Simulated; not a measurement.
The cost of calculations on C3H4N

C3H4N (SMILES CC1=C=[NH+]1) has 8 atoms, and is taken here with a charge of +1 and with spin multiplicity 1. A run at the CCSD(T)/def2-TZVPP level (180 basis functions) took 30 s, on 2 threads of an Arm Neoverse V2. Every run below took under a minute.

Neighbour distances: C–N 1.28 to 1.37 Å, C–C 1.44 to 1.46 Å, N–H 1.03 Å, C–H 1.09 to 1.10 Å. Single points, run with an electronic-structure code. Settings: def2-TZVPP (180 functions). Each run used 2 threads of an Arm Neoverse V2.

Method     Energy (hartree)  Correlation energy (hartree)  HOMO–LUMO gap (eV)  Wall time  Notes
PBE-D4     −170.88389        –                             –                   1.3 s
r²SCAN-D4  −170.99520        –                             –                   2.7 s
B3LYP-D4   −171.10602        –                             –                   2.0 s
PBE0-D4    −170.89514        –                             5.48                2.0 s
ωB97M-V    −171.03343        –                             –                   6.0 s
CCSD(T)    −170.73254        −0.68623                      –                   30 s       4 frozen orbitals

With matching settings and hardware, r²SCAN-D4 took about 2.0 times as long as PBE-D4, ωB97M-V about 4.6 times and CCSD(T) about 23 times.

The CCSD(T) run was launched with:
    dft run in.yaml --threads 2 --pin off --events-out ev --progress --plain --max-ram 4352MiB

Each time is the wall time of a single run on a host shared with other jobs, which makes it rough. The program was a development build of December 2026, and later builds may differ in speed. Unless noted, its times include a search for a lower state from other starts. Results belong to these settings; their convergence is not shown here.
